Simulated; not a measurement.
# C4H5FN2Si at 3 levels of theory: results, times and hardware

C4H5FN2Si (SMILES Fc1cncnc1[SiH3]) has 13 atoms, and is taken here as neutral and with spin multiplicity 1. A run at the CCSD(T)/def2-SVP level (141 basis functions) took 32 s, on 2 threads of an Intel Xeon Platinum 8488C (Sapphire Rapids). Every run below took under a minute.

Neighbour distances include: Si–C 1.90 Å, C–F 1.33 Å, C–N 1.33 to 1.34 Å, C–C 1.39 Å. Single points, run with an electronic-structure code. Each one ran with 2 threads of an Intel Xeon Platinum 8488C (Sapphire Rapids).

| Method | Basis | Energy (hartree) | Correlation energy (hartree) | Wall time | Notes |
| --- | --- | --- | --- | --- | --- |
| MP2 | def2-TZVPP (329 functions) | −653.15645 | −1.37605 | 15 s | 12 frozen orbitals |
| CCSD(T) | def2-SVP (141 functions) | −652.45088 | −1.19442 | 32 s | 12 frozen orbitals |

No ratio is drawn from the two times, since the runs differ in settings.

Another geometry was used too. Neighbour distances include: Si–C 1.90 Å, C–F 1.35 Å, C–N 1.32 to 1.33 Å, C–C 1.38 to 1.39 Å. Single point, computed with an electronic-structure code. Settings: def2-SVP (141 functions); no search from other starts. r²SCAN-D4 took 2.3 s on 2 threads of an Intel Xeon Platinum 8488C (Sapphire Rapids). Result: energy −653.66577 hartree, HOMO–LUMO gap 3.58 eV.

The CCSD(T)/def2-SVP run was launched with `dft run input.yaml --threads 2 --pin off --max-ram 5220MiB --events-out events.jsonl --progress --plain --runs-dir runs`.

Each time is the wall time of a single run on a host shared with other jobs, which makes it rough. The times of the program are those of a development build of December 2026. Unless noted, its times include a search for a lower state from other starts. The results hold for the settings shown, and need not be converged.
